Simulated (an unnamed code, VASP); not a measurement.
# What r²SCAN cost for Al2SbP3

The system is a crystal of composition Al2SbP3. A relaxation of cell and atoms at the r²SCAN+rVV10 level (6 atoms, 6×6×4 k mesh) finished in 2.8 min in the unnamed code, on 2 threads of an Arm Neoverse V1.

Starting cell: 6 atoms, space group Pm, edges of 4.793, 3.476 and 6.634 Å, angles of 90°, 87.8° and 90°, 18.41 Å³ per atom. Relaxation of cell and atoms, run with the unnamed code. Settings: plane waves to 500 eV with PAW; a 6×6×4 k mesh; no spin polarisation. r²SCAN+rVV10 took 2.8 min on 2 threads of an Arm Neoverse V1. Result: relaxed volume 18.61 Å³/atom, no gap.

The cell is the same as at the start above. Single point with forces and stress, computed with VASP 6.6.1. Settings: plane waves to 500 eV with PAW (Al, P, Sb); a 6×6×4 k mesh; no spin polarisation; PBEsol with 1 MPI rank on an Intel Xeon. Result: no gap, pressure 0.1 GPa, largest force 0.020 eV/Å.

The r²SCAN+rVV10 run was launched with `dft run input.yaml --threads 2 --pin off --max-ram 2211MiB --backend cpu --events-out ev --progress --plain --runs-dir out`.

Each time is the wall time of a single run on a host shared with other jobs, which makes it rough. The unnamed code was a development build of December 2026, and later builds may differ in speed. Results belong to these settings; their convergence is not shown here.
